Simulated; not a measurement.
# The cost of calculations on SnSi2H2F

SnSi2H2F (SMILES F[SiH2][Sn]#[Si+]) has 6 atoms, and is taken here with a charge of +1 and with spin multiplicity 1. A run at the r²SCAN-D4/def2-SVP level (86 basis functions) took 6.6 s, on 1 thread of an AMD EPYC (Zen 3). Every run below took under ten seconds.

Neighbour distances: Sn–Si 2.65 to 2.80 Å, Si–F 1.62 Å, Si–H 1.46 to 1.47 Å. Single points, run with an electronic-structure code. Hardware for each run: 1 thread of an AMD EPYC (Zen 3).

| Method | Basis | Energy (hartree) | HOMO–LUMO gap (eV) | Wall time | Notes |
| --- | --- | --- | --- | --- | --- |
| r²SCAN-D4 | def2-SVP (86 functions) | −893.73069 | 0.23 | 6.6 s | no search from other starts; core potential |
| HF | STO-3G (52 functions) | −6633.44745 | – | 3.6 s |  |

No cost ratio is given, since the runs differ in settings.

The r²SCAN-D4/def2-SVP run was launched with `dft run input.yaml --threads 1 --pin off --max-ram 2610MiB --events-out events.jsonl --progress --plain --runs-dir runs`.

Each time is the wall time of a single run on a shared host, where other jobs can slow it. The times of the program are those of a development build of December 2026. Unless noted, its times include a search for a lower state from other starts. Results belong to these settings; their convergence is not shown here.
